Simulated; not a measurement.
# C8H18O: results and run times by method

C8H18O (SMILES CCC(C)OC(C)CC) has 27 atoms, and is taken here as neutral and with spin multiplicity 1. A run at the CCSD(T)/def2-TZVPP level (531 basis functions) finished in 57 s, on one NVIDIA H100 GPU and 4 threads of an AMD EPYC 7R13 (Zen 3). Every run below took under a minute.

Neighbour distances: C–O 1.42 Å, C–C 1.52 Å, C–H 1.09 to 1.10 Å. Single points, run with an electronic-structure code. Each one ran with one NVIDIA H100 GPU and 4 threads of an AMD EPYC 7R13 (Zen 3).

| Method | Basis | Energy (hartree) | Correlation energy (hartree) | HOMO–LUMO gap (eV) | Dipole (D) | Wall time | Notes |
| --- | --- | --- | --- | --- | --- | --- | --- |
| LDA | def2-TZVPP (531 functions) | −387.52733 | – | 5.96 | – | 3.1 s |  |
| revPBE-D4 | def2-TZVPP (531 functions) | −391.00366 | – | 6.04 | – | 3.9 s |  |
| B97M-V | def2-TZVPP (531 functions) | −391.06004 | – | 6.63 | – | 6.0 s |  |
| r²SCAN-D4 | def2-TZVPP (531 functions) | −390.83602 | – | 6.98 | 0.99 | 5.5 s | also forces |
| HSE06-D4 | def2-TZVPP (531 functions) | −390.58759 | – | 7.57 | – | 3.8 s |  |
| PBE0-D4 | def2-TZVPP (531 functions) | −390.61288 | – | 8.35 | – | 4.7 s |  |
| r²SCANh-D4 | def2-TZVPP (531 functions) | −390.82255 | – | 7.80 | – | 5.5 s |  |
| PBE-QIDH | def2-TZVPP (531 functions) | −390.54774 | – | – | – | 3.4 s | 9 frozen orbitals |
| MP2 | def2-QZVPP (1053 functions) | −390.20873 | −1.75343 | – | – | 7.5 s | 9 frozen orbitals |
| RPA@PBE | def2-TZVPP (531 functions) | −391.08771 | −2.74014 | – | – | 6.0 s | 9 frozen orbitals |
| CCSD(T) | def2-TZVPP (531 functions) | −390.24263 | −1.80549 | – | – | 57 s | 9 frozen orbitals |

No ratio to LDA/def2-TZVPP is drawn for the higher levels, because of different settings or a GPU on a shared host.

The CCSD(T)/def2-TZVPP run was launched with `dft run in.yaml --threads 4 --pin off --events-out ev --progress --plain --max-ram 41984MiB --backend cuda --devices 0, --max-vram 37GiB`.

Each time is the wall time of a single run on a shared host, where other jobs can slow it. Other jobs may have used the GPU too. The times of the program are those of a development build of December 2026. Unless noted, its times include a search for a lower state from other starts. Results belong to these settings; their convergence is not shown here.
